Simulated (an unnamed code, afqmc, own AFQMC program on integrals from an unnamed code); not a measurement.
# AlSiH2 at 14 levels of theory: results, times and hardware

AlSiH2 has 4 atoms, and is taken here as neutral and with spin multiplicity 2. A run at the CCSDT(Q)/cc-pVTZ level (96 basis functions) needed 39 s in the unnamed code, on one NVIDIA H100 GPU and 2 threads of an AMD EPYC 7R13 (Zen 3).

Neighbour distances: Al–Si 2.51 Å, Si–H 1.50 Å. Single points, computed with the unnamed code.

| Method | Basis | Energy (hartree) | Correlation energy (hartree) | Dipole (D) | Wall time | Hardware | Notes |
| --- | --- | --- | --- | --- | --- | --- | --- |
| PBE | cc-pVTZ (96 functions) | −532.77378 | – | – | 11 s | 1 × NVIDIA H100 + 2 threads, AMD EPYC 7R13 (Zen 3) | unrestricted |
| revPBE | cc-pVTZ (96 functions) | −532.95453 | – | – | 9.5 s | 1 × NVIDIA H100 + 2 threads, AMD EPYC 7R13 (Zen 3) | unrestricted |
| r²SCAN | cc-pVTZ (96 functions) | −533.00346 | – | 0.73 | 11 s | 1 × NVIDIA H100 + 2 threads, AMD EPYC 7R13 (Zen 3) | unrestricted; also forces |
| HF | cc-pVTZ (96 functions) | −531.97214 | – | – | 3.4 s | 1 thread, AMD EPYC 7R13 (Zen 3) | unrestricted |
| B3LYP | cc-pVTZ (96 functions) | −533.10707 | – | – | 4.5 s | 1 × NVIDIA H100 + 2 threads, AMD EPYC 7R13 (Zen 3) | unrestricted |
| PBE0 | cc-pVTZ (96 functions) | −532.82423 | – | 0.80 | 9.5 s | 1 × NVIDIA H100 + 2 threads, AMD EPYC 7R13 (Zen 3) | unrestricted; also forces |
| ωB97M-V | cc-pVTZ (96 functions) | −533.01702 | – | 1.22 | 12 s | 1 × NVIDIA H100 + 2 threads, AMD EPYC 7R13 (Zen 3) | unrestricted; also forces |
| B2PLYP | cc-pVTZ (96 functions) | −532.82041 | – | – | 8.5 s | 1 × NVIDIA H100 + 2 threads, AMD EPYC 7R13 (Zen 3) | 10 frozen orbitals; unrestricted |
| MP2 | def2-QZVPP (200 functions) | −532.14284 | −0.16378 | – | 14 s | 1 thread, Arm Neoverse V2 | 10 frozen orbitals; unrestricted |
| RPA@PBE | cc-pVTZ (96 functions) | −532.30106 | −0.35544 | – | 12 s | 1 × NVIDIA H100 + 2 threads, AMD EPYC 7R13 (Zen 3) | 10 frozen orbitals; unrestricted |
| CCSD(T) | cc-pVTZ (96 functions) | −532.17426 | −0.20211 | – | 7.0 s | 1 × NVIDIA H100 + 2 threads, AMD EPYC 7R13 (Zen 3) | 10 frozen orbitals; unrestricted; also forces |
| CCSD(T) | def2-QZVPP (200 functions) | −532.19057 | −0.21151 | – | 45 s | 4 threads, Arm Neoverse V1 | 10 frozen orbitals; unrestricted |
| CCSDT(Q) | cc-pVTZ (96 functions) | −532.17635 | −0.20420 | – | 39 s | 1 × NVIDIA H100 + 2 threads, AMD EPYC 7R13 (Zen 3) | 10 frozen orbitals; unrestricted |
| CCSDTQ | cc-pVDZ (46 functions) | −532.12622 | −0.18071 | – | 24 s | 1 × NVIDIA H100 + 2 threads, AMD EPYC 7R13 (Zen 3) | 10 frozen orbitals; restricted open-shell |

No ratio to PBE/cc-pVTZ is drawn for the higher levels, because of different hardware or settings or searches for a lower state. ⟨S²⟩ of the unrestricted determinant reaches 1.00, against 0.75 for a pure spin state. CCSDT(Q)/cc-pVTZ lies 2.09 millihartree below CCSD(T)/cc-pVTZ. The T1 diagnostic reaches 0.060, so coupled cluster is less dependable here than usual.

The geometry is the same as above. Single point, computed with afqmc (an in-house AFQMC program). Settings: cc-pVDZ (46 functions); unrestricted; 9 correlated electrons; integrals made beforehand. AFQMC/HF (phaseless, with the HF trial state; statistical error 1.43 millihartree) result: energy −532.12316 hartree.

The CCSDT(Q)/cc-pVTZ run was launched with `dft run in.yaml --threads 2 --pin off --events-out ev --progress --plain --max-ram 16896MiB --backend cuda --devices 0, --max-vram 18GiB`.

Times are wall-clock times, each measured once on a shared host, where other jobs can slow it. Other jobs may have used the GPU too. The unnamed code was a development build of December 2026, and later builds may differ in speed. Unless noted, its times include a search for a lower state from other starts. Results belong to these settings; their convergence is not shown here.
